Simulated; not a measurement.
# C2H7BOS at 3 levels of theory: results, times and hardware

C2H7BOS (SMILES BOCSC) has 12 atoms, and is taken here as neutral and with spin multiplicity 1. A geometry optimisation at the BHLYP/6-31G* level (93 basis functions) needed 62 s, on 2 threads of an Arm Neoverse V1. Every run below took under five minutes.

Neighbour distances at the start include: C–S 1.76 to 1.81 Å, C–O 1.44 Å, B–O 1.44 Å, C–H 1.06 to 1.13 Å. Geometry optimisations, computed with an electronic-structure code.

| Method | Basis | Energy (hartree) | Dipole (D) | Wall time | Hardware | Notes |
| --- | --- | --- | --- | --- | --- | --- |
| r²SCAN-D4 | 6-31G* (93 functions) | −578.55147 | 1.58 | 2.7 min | 2 threads, AMD EPYC 7571 |  |
| HF | STO-3G (36 functions) | −570.32784 | 1.52 | 28 s | 1 thread, Arm Neoverse V1 | unrestricted |
| BHLYP | 6-31G* (93 functions) | −578.58456 | 1.66 | 62 s | 2 threads, Arm Neoverse V1 |  |

No ratio to r²SCAN-D4/6-31G* is drawn for BHLYP/6-31G*, since the runs differ in hardware and settings.

The BHLYP/6-31G* run was launched with `dft run input.yaml --threads 2 --pin off --max-ram 3072MiB --backend cpu --events-out ev --progress --plain --runs-dir out`.

Times are wall-clock times, each measured once on a shared host, where other jobs can slow it. The program was a development build of December 2026, and later builds may differ in speed. Unless noted, its times include a search for a lower state from other starts. Results belong to these settings; their convergence is not shown here.
